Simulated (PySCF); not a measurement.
# What TPSS and r²SCAN cost for EuH2OCl3

EuH2OCl3 has 7 atoms, and is taken here as neutral and with spin multiplicity 1. A run at the r²SCAN level (111 basis functions) finished in 13 s in PySCF, on 2 threads of an Intel Xeon Platinum 8259CL (Cascade Lake), building on an earlier run. Every run below took under a minute.

Neighbour distances: Eu–Cl 2.52 to 2.53 Å, Eu–O 2.41 Å, O–H 0.97 Å. Single points with forces, run with PySCF 2.14.0. Settings: Eu lcecp-1-SVP with ECP52, Cl def2-SVP, O def2-SVP, H def2-SVP (111 functions); density fitting; 6 f electrons in the core, outside the multiplicity; started from an earlier run. Each run used 2 threads of an Intel Xeon Platinum 8259CL (Cascade Lake).

| Method | Energy (hartree) | HOMO–LUMO gap (eV) | Dipole (D) | Wall time |
| --- | --- | --- | --- | --- |
| TPSS | −1492.23054 | 5.17 | 5.74 | 14 s |
| r²SCAN | −1492.05472 | 5.70 | 5.77 | 13 s |

No ratio is drawn from the two times, because of a start from an earlier run.

The r²SCAN run was launched with `OMP_NUM_THREADS=2 python run.py`.

Each time is the wall time of a single run on a shared host, where other jobs can slow it. The results hold for the settings shown, and need not be converged.
